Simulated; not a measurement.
# What PBE and RPA@PBE cost for KBi5

KBi5 has 6 atoms, and is taken here with a charge of +1 and with spin multiplicity 2. A run at the RPA@PBE/def2-TZVP level (283 basis functions) took 39 s, on 4 threads of an Arm Neoverse V1, building on an earlier run. Every run below took under five minutes.

Neighbour distances: Bi–Bi 2.95 to 3.08 Å, K–Bi 3.71 to 4.09 Å. Single points, run with an electronic-structure code. Settings: def2-TZVP (283 functions); unrestricted; no search from other starts; core potential; started from an earlier run. Each one ran with 4 threads of an Arm Neoverse V1.

| Method | Energy (hartree) | Correlation energy (hartree) | Wall time | Notes |
| --- | --- | --- | --- | --- |
| PBE-D4 | −1673.14123 | – | 15 s | also forces |
| B97M-V | −1672.97945 | – | 52 s |  |
| r²SCAN-D4 | −1673.65806 | – | 33 s |  |
| LC-ωPBE | −1673.14674 | – | 60 s |  |
| PBE0-D4 | −1673.04809 | – | 33 s |  |
| MP2 | −1669.32564 | −2.30777 | 48 s | 25 frozen orbitals |
| RPA@PBE | −1669.78263 | −2.85617 | 39 s | 25 frozen orbitals |

No ratio to PBE-D4 is drawn for the higher levels, since the runs differ in settings. ⟨S²⟩ of the unrestricted determinant reaches 1.56, against 0.75 for a pure spin state.

The RPA@PBE run was launched with `dft run in.yaml --threads 4 --pin off --events-out ev --progress --plain --max-ram 4787MiB`.

Each time is the wall time of a single run on a host shared with other jobs, which makes it rough. The times of the program are those of a development build of December 2026. The results hold for the settings shown, and need not be converged.
